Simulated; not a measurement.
# Al7P8H24: results and run times by method

Al7P8H24 has 39 atoms, and is taken here with a charge of +1 and with spin multiplicity 1. A run at the RPA@PBE/def2-SVP level (390 basis functions) took 9.0 s, on one NVIDIA H100 GPU and 2 threads of an AMD EPYC 7R13 (Zen 3), building on an earlier run.

Neighbour distances: Al–P 2.34 to 2.48 Å, P–H 1.42 to 1.43 Å, Al–H 1.58 to 1.59 Å. Single points, computed with an electronic-structure code. Settings: no search from other starts. Each one ran with one NVIDIA H100 GPU and 2 threads of an AMD EPYC 7R13 (Zen 3).

| Method | Basis | Energy (hartree) | Correlation energy (hartree) | HOMO–LUMO gap (eV) | Wall time | Notes |
| --- | --- | --- | --- | --- | --- | --- |
| PBE-D4 | def2-SVP (390 functions) | −4438.74705 | – | 4.28 | 6.5 s | started from an earlier run |
| r²SCAN-D4 | def2-TZVP (699 functions) | −4442.11618 | – | 4.58 | 6.0 s | density fitting; started from an earlier run |
| HF | 6-31G (243 functions) | −4432.69315 | – | 11.82 | 6.0 s |  |
| B3LYP-D4 | 6-31G (243 functions) | −4442.16550 | – | 6.27 | 7.5 s |  |
| HSE06-D4 | def2-TZVP (699 functions) | −4440.61010 | – | 5.34 | 11 s | density fitting; started from an earlier run |
| PBE0-D4 | def2-SVP (390 functions) | −4439.20084 | – | 6.25 | 10 s | started from an earlier run |
| B2GP-PLYP | def2-SVP (390 functions) | −4438.33255 | – | – | 16 s | 75 frozen orbitals; also forces |
| MP2 | def2-SVP (390 functions) | −4433.49926 | −1.46329 | – | 7.5 s | 75 frozen orbitals; started from an earlier run |
| RPA@PBE | def2-SVP (390 functions) | −4434.67138 | −2.80038 | – | 9.0 s | 75 frozen orbitals; started from an earlier run |

No ratio to PBE-D4/def2-SVP is drawn for the higher levels, because of different settings or a start from an earlier run.

The RPA@PBE/def2-SVP run was launched with `dft run in.yaml --threads 2 --pin off --events-out ev --progress --plain --max-ram 32768MiB --backend cuda --devices 0, --max-vram 18GiB`.

Each time is the wall time of a single run on a host shared with other jobs, which makes it rough. Other jobs may have used the GPU too. The program was a development build of December 2026, and later builds may differ in speed. The results hold for the settings shown, and need not be converged.
